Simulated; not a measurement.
# How long does CCSDT(Q) take for Si2N?

Si2N has 3 atoms, and is taken here with a charge of +1 and with spin multiplicity 3, which need not be its ground state. A run at the CCSDT(Q)/cc-pVTZ level (98 basis functions) took 87 s, on one NVIDIA H100 GPU and 2 threads of an AMD EPYC 7R13 (Zen 3). Every run below took under five minutes.

Neighbour distances: Si–N 1.60 to 1.66 Å. Single points, run with an electronic-structure code.

| Method | Basis | Energy (hartree) | Correlation energy (hartree) | Wall time | Hardware | Notes |
| --- | --- | --- | --- | --- | --- | --- |
| PBE | cc-pVTZ (98 functions) | −633.02360 | – | 21 s | 1 × NVIDIA H100 + 2 threads, AMD EPYC 7R13 (Zen 3) | unrestricted |
| r²SCAN | cc-pVTZ (98 functions) | −633.28847 | – | 15 s | 1 × NVIDIA H100 + 2 threads, AMD EPYC 7R13 (Zen 3) | unrestricted |
| HF | cc-pVTZ (98 functions) | −632.00031 | – | 11 s | 1 thread, AMD EPYC 7R13 (Zen 3) | unrestricted |
| B3LYP | cc-pVTZ (98 functions) | −633.40735 | – | 11 s | 1 × NVIDIA H100 + 2 threads, AMD EPYC 7R13 (Zen 3) | unrestricted |
| PBE0 | cc-pVTZ (98 functions) | −633.05742 | – | 10 s | 1 × NVIDIA H100 + 2 threads, AMD EPYC 7R13 (Zen 3) | unrestricted |
| ωB97M-V | cc-pVTZ (98 functions) | −633.31680 | – | 17 s | 1 × NVIDIA H100 + 2 threads, AMD EPYC 7R13 (Zen 3) | unrestricted |
| B2PLYP | cc-pVTZ (98 functions) | −633.09364 | – | 10 s | 1 × NVIDIA H100 + 2 threads, AMD EPYC 7R13 (Zen 3) | 11 frozen orbitals; unrestricted |
| MP2 | STO-3G (23 functions) | −624.76221 | −0.09190 | 3.3 s | 1 thread, Intel Xeon 6975P-C (Granite Rapids) | 11 frozen orbitals; restricted open-shell; density fitting |
| RPA@PBE | cc-pVTZ (98 functions) | −632.54714 | −0.61768 | 13 s | 1 × NVIDIA H100 + 2 threads, AMD EPYC 7R13 (Zen 3) | 11 frozen orbitals; unrestricted |
| CCSD(T) | cc-pVTZ (98 functions) | −632.36804 | −0.36771 | 24 s | 1 × NVIDIA H100 + 2 threads, AMD EPYC 7R13 (Zen 3) | 11 frozen orbitals; unrestricted |
| CCSD(T) | def2-QZVPP (197 functions) | −632.40333 | −0.38733 | 28 s | 1 × NVIDIA H100 + 2 threads, AMD EPYC 7R13 (Zen 3) | 11 frozen orbitals; unrestricted |
| CCSDT(Q) | cc-pVTZ (98 functions) | −632.37828 | −0.37795 | 87 s | 1 × NVIDIA H100 + 2 threads, AMD EPYC 7R13 (Zen 3) | 11 frozen orbitals; unrestricted |

No ratio to PBE/cc-pVTZ is drawn for the higher levels, because of different hardware or settings or searches for a lower state. CCSDT(Q)/cc-pVTZ lies 10.24 millihartree below CCSD(T)/cc-pVTZ. The T1 diagnostic reaches 0.097, so coupled cluster is less dependable here than usual. A busy host probably lengthened several of these runs.

The CCSDT(Q)/cc-pVTZ run was launched with `dft run in.yaml --threads 2 --pin off --events-out ev --progress --plain --max-ram 24576MiB --backend cuda --devices 0, --max-vram 18GiB`.

Times are wall-clock times, each measured once on a shared host, where other jobs can slow it. Other jobs may have used the GPU too. The program was a development build of December 2026, and later builds may differ in speed. Unless noted, its times include a search for a lower state from other starts. The results hold for the settings shown, and need not be converged.
